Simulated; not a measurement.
# How long does r²SCAN take for HfCu2In?

The system is a crystal of composition HfCu2In. A relaxation of cell and atoms at the r²SCAN level (4 atoms, 12×12×12 k mesh) took 5.4 min, on 1 thread of an Arm Neoverse N1. Every run below took under ten minutes.

Starting cell: 4 atoms, space group Fm-3m, edges of 4.537 Å, angles of 60°, 16.51 Å³ per atom. Relaxations of cell and atoms, computed with an electronic-structure code. Settings: a 12×12×12 k mesh; no spin polarisation.

| Method | Basis | Relaxed volume (Å³/atom) | Gap (eV) | Wall time | Hardware |
| --- | --- | --- | --- | --- | --- |
| PBE | PAW, 420 eV | 16.49 | none | 58 s | 1 thread, Arm Neoverse V1 |
| r²SCAN | PAW, 500 eV | 15.99 | none | 5.4 min | 1 thread, Arm Neoverse N1 |

No cost ratio is given, since the runs differ in hardware and settings.

The r²SCAN run was launched with `dft run input.yaml --threads 1 --pin off --max-ram 2560MiB --backend cpu --events-out ev --progress --plain --runs-dir out`.

Each time is the wall time of a single run on a shared host, where other jobs can slow it. The program was a development build of December 2026, and later builds may differ in speed. Results belong to these settings; their convergence is not shown here.
